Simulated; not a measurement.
# How long does PBE0 take for C2H6BeS?

C2H6BeS has 10 atoms, and is taken here as neutral and with spin multiplicity 3, which need not be its ground state. A run at the PBE0-D4/def2-TZVP level (154 basis functions) needed 2.3 s, on 4 threads of an Intel Xeon 6975P-C (Granite Rapids).

Neighbour distances: C–S 1.83 Å, Be–S 1.91 Å, Be–C 1.67 Å, C–H 1.10 to 1.11 Å. Single points, computed with an electronic-structure code. Settings: def2-TZVP (154 functions); unrestricted; no search from other starts. Each one ran with 4 threads of an Intel Xeon 6975P-C (Granite Rapids).

| Method | Energy (hartree) | Wall time | Notes |
| --- | --- | --- | --- |
| PBE-D4 | −492.36458 | 1.9 s | started from an earlier run |
| r²SCAN-D4 | −492.59093 | 3.0 s | started from an earlier run |
| PBE0-D4 | −492.41492 | 2.3 s |  |

No ratio to PBE-D4 is drawn for r²SCAN-D4 or PBE0-D4, because of different settings or a start from an earlier run.

The PBE0-D4 run was launched with `dft run in.yaml --threads 4 --pin off --events-out ev --progress --plain --max-ram 3916MiB`.

Each time is the wall time of a single run on a host shared with other jobs, which makes it rough. The program was a development build of December 2026, and later builds may differ in speed. Results belong to these settings; their convergence is not shown here.
